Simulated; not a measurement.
# AlSi2H4F2 at 2 levels of theory: results, times and hardware

AlSi2H4F2 (SMILES [F][AlH][Si+](F)[SiH3]) has 9 atoms, and is taken here with a charge of +1 and with spin multiplicity 1. A run at the r²SCAN-D4/def2-SVP level (102 basis functions) finished in 1.7 s, on 2 threads of an Intel Xeon Platinum 8259CL (Cascade Lake).

Neighbour distances include: Si–Si 2.44 Å, Al–Si 2.50 Å, Si–F 1.61 Å, Al–F 1.63 Å. Single points, run with an electronic-structure code. Each run used 2 threads of an Intel Xeon Platinum 8259CL (Cascade Lake).

| Method | Basis | Energy (hartree) | HOMO–LUMO gap (eV) | Wall time | Notes |
| --- | --- | --- | --- | --- | --- |
| r²SCAN-D4 | def2-SVP (102 functions) | −1022.71524 | 2.66 | 1.7 s | no search from other starts |
| HF | STO-3G (41 functions) | −1008.51933 | – | 0.34 s |  |

No ratio is drawn from the two times, since the runs differ in settings.

The r²SCAN-D4/def2-SVP run was launched with `dft run input.yaml --threads 2 --pin off --max-ram 4350MiB --events-out events.jsonl --progress --plain --runs-dir runs`.

Times are wall-clock times, each measured once on a host shared with other jobs, which makes it rough. The times of the program are those of a development build of December 2026. Unless noted, its times include a search for a lower state from other starts. The results hold for the settings shown, and need not be converged.
